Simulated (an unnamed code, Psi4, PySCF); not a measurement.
# What PBE and full CI cost for PH

PH has 2 atoms, and is taken here with a charge of +1 and with spin multiplicity 2. A run at the full CI/cc-pVTZ level (48 basis functions) finished in 72 s in the unnamed code, on 1 thread of an AMD EPYC.

Neighbour distances: P–H 1.43 Å. The geometry need not be a minimum. Single points, run with the unnamed code.

| Method | Basis | Energy (hartree) | Correlation energy (hartree) | Wall time | Hardware | Notes |
| --- | --- | --- | --- | --- | --- | --- |
| PBE | cc-pVTZ (48 functions) | −341.34964 | – | 2.5 s | 1 thread, AMD EPYC | unrestricted |
| r²SCAN | cc-pVTZ (48 functions) | −341.47920 | – | 6.0 s | 1 thread, AMD EPYC | unrestricted |
| HF | cc-pVTZ (48 functions) | −340.94265 | – | 2.4 s | 1 thread, AMD EPYC | unrestricted |
| B3LYP | cc-pVTZ (48 functions) | −341.53629 | – | 1.6 s | 1 thread, AMD EPYC | unrestricted |
| PBE0 | cc-pVTZ (48 functions) | −341.38071 | – | 2.3 s | 1 thread, AMD EPYC | unrestricted |
| ωB97M-V | cc-pVTZ (48 functions) | −341.49405 | – | 4.6 s | 1 thread, AMD EPYC | unrestricted |
| B2PLYP | cc-pVTZ (48 functions) | −341.39498 | – | 3.0 s | 1 thread, AMD EPYC | 5 frozen orbitals; unrestricted |
| MP2 | cc-pVDZ (23 functions) | −341.00197 | −0.07595 | 0.18 s | 1 thread, Arm Neoverse V1 | 5 frozen orbitals; restricted open-shell |
| RPA@PBE | cc-pVTZ (48 functions) | −341.14262 | −0.20990 | 2.9 s | 1 thread, AMD EPYC | 5 frozen orbitals; unrestricted |
| SC-NEVPT2(3,3) | cc-pVTZ (48 functions) | −341.03654 | – | 1.0 s | 1 thread, Arm Neoverse V1 | frozen core; restricted open-shell |
| CCSD(T) | cc-pVTZ (48 functions) | −341.06115 | −0.12412 | 12 s | 1 thread, AMD EPYC | 5 frozen orbitals; restricted open-shell; also forces |
| CCSDT(Q) | def2-mTZVP (25 functions) | −341.04991 | −0.12155 | 13 s | 1 thread, Arm Neoverse V1 | no frozen orbitals; unrestricted |
| CCSDT(Q) | cc-pVQZ (89 functions) | −341.07060 | −0.13011 | 4.4 s | 1 × NVIDIA H100 + 2 threads, AMD EPYC 7R13 (Zen 3) | 5 frozen orbitals; restricted open-shell |
| full CI | cc-pVTZ (48 functions) | −341.06200 | – | 72 s | 1 thread, AMD EPYC | 5 frozen orbitals; restricted open-shell |

No ratio to PBE/cc-pVTZ is drawn for the higher levels, because of different hardware or settings or searches for a lower state. A busy host probably lengthened several of these runs.

Neighbour distances at the start: P–H 1.43 Å. Geometry optimisations, computed with the unnamed code. Settings: def2-TZVPP (56 functions); unrestricted.

| Method | Energy (hartree) | Correlation energy (hartree) | Wall time | Hardware | Notes |
| --- | --- | --- | --- | --- | --- |
| PBE-D4 | −341.34638 | – | 2.0 s | 1 thread, Intel Xeon 6975P-C (Granite Rapids) |  |
| r²SCAN-D4 | −341.47517 | – | 6.7 s | 1 thread, Intel Xeon 6975P-C (Granite Rapids) |  |
| B3LYP-D4 | −341.53249 | – | 1.7 s | 1 thread, Intel Xeon 6975P-C (Granite Rapids) |  |
| B2PLYP | −341.39024 | – | 4.5 s | 1 thread, Intel Xeon 6975P-C (Granite Rapids) | 5 frozen orbitals |
| MP2 | −341.02622 | −0.08846 | 11 s | 1 thread, Intel Xeon at 2.5 GHz (Skylake/Cascade Lake) | 5 frozen orbitals |

No ratio to PBE-D4 is drawn for the higher levels, because of different hardware or settings or possibly different numbers of steps.

Neighbour distances: P–H 1.43 Å. Single points, computed with Psi4 1.11. Settings: cc-pVTZ (48 functions); unrestricted.

| Method | Energy (hartree) | Correlation energy (hartree) | Notes |
| --- | --- | --- | --- |
| PBE | −341.34956 | – |  |
| r²SCAN | −341.47915 | – | also forces |
| HF | −340.94272 | – | also forces |
| PBE0 | −341.38070 | – | also forces |
| B2PLYP | −341.39499 | – | 5 frozen orbitals; density fitting for correlation |
| MP2 | −341.03213 | −0.08941 | 5 frozen orbitals |
| MP3 | −341.05151 | −0.10879 | 5 frozen orbitals |
| CCSD(T) | −341.06119 | −0.11847 | 5 frozen orbitals |

No ratio to PBE is drawn for the higher levels, since the runs differ in settings. MP2 gives 75 % of the correlation energy of CCSD(T). A busy host probably lengthened the runs of MP2 and CCSD(T).

Another geometry was used too. Neighbour distances: P–H 1.40 Å. Single points, run with PySCF 2.14.0. Settings: unrestricted. Each run used 1 thread of an Arm Neoverse V1.

| Method | Basis | Energy (hartree) | Correlation energy (hartree) | Notes |
| --- | --- | --- | --- | --- |
| PBE | cc-pVTZ (48 functions) | −341.34873 | – |  |
| r²SCAN | cc-pVTZ (48 functions) | −341.47866 | – |  |
| PBE0 | cc-pVTZ (48 functions) | −341.38015 | – |  |
| B2PLYP | cc-pVTZ (48 functions) | −341.39464 | – | 5 frozen orbitals |
| MP2 | ccECP-cc-pVDZ (18 functions) | −6.62364 | −0.07086 | core potential |
| CISD | ccECP-cc-pVDZ (18 functions) | −6.64672 | −0.09394 | core potential |
| CCSD(T) | cc-pVTZ (48 functions) | −341.06082 | −0.11814 | 5 frozen orbitals |
| CCSDT | cc-pVTZ (48 functions) | −341.06158 | −0.11890 | 5 frozen orbitals |

CCSDT/cc-pVTZ lies 0.76 millihartree below CCSD(T)/cc-pVTZ.

The full CI/cc-pVTZ run was launched with `dft run in.yaml --threads 1 --pin off --events-out ev --progress --plain --max-ram 2393MiB`.

Each time is the wall time of a single run on a host shared with other jobs, which makes it rough. Other jobs may have used the GPU too. The times of the unnamed code are those of a development build of December 2026. Unless noted, its times include a search for a lower state from other starts. Results belong to these settings; their convergence is not shown here.
